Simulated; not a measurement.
Sn4Ge2H12 at 3 levels of theory: results, times and hardware

Sn4Ge2H12 has 18 atoms, and is taken here with a charge of −1 and with spin multiplicity 2. A run at the PBE0-D4/def2-TZVP level (368 basis functions) finished in 40 s, on 4 threads of an Intel Xeon Platinum 8488C (Sapphire Rapids).

Neighbour distances include: Sn–Sn 2.81 Å, Sn–Ge 2.63 Å, Ge–Ge 2.45 Å, Sn–H 1.73 to 1.74 Å. Single points, run with an electronic-structure code. Settings: def2-TZVP (368 functions); unrestricted; no search from other starts; core potential. Hardware for each run: 4 threads of an Intel Xeon Platinum 8488C (Sapphire Rapids).

Method   Energy (hartree)  Wall time  Notes
PBE-D4   −5017.84233       13 s       started from an earlier run
B97M-V   −5017.71417       46 s       started from an earlier run
PBE0-D4  −5017.99583       40 s

No ratio to PBE-D4 is drawn for B97M-V or PBE0-D4, because of different settings or a start from an earlier run. The highest filled level lies above zero in at least one run, where the extra charge is then held only by the finite basis.

The PBE0-D4 run was launched with:
    dft run in.yaml --threads 4 --pin off --events-out ev --progress --plain --max-ram 6963MiB

Each time is the wall time of a single run on a shared host, where other jobs can slow it. The times of the program are those of a development build of December 2026. Results belong to these settings; their convergence is not shown here.
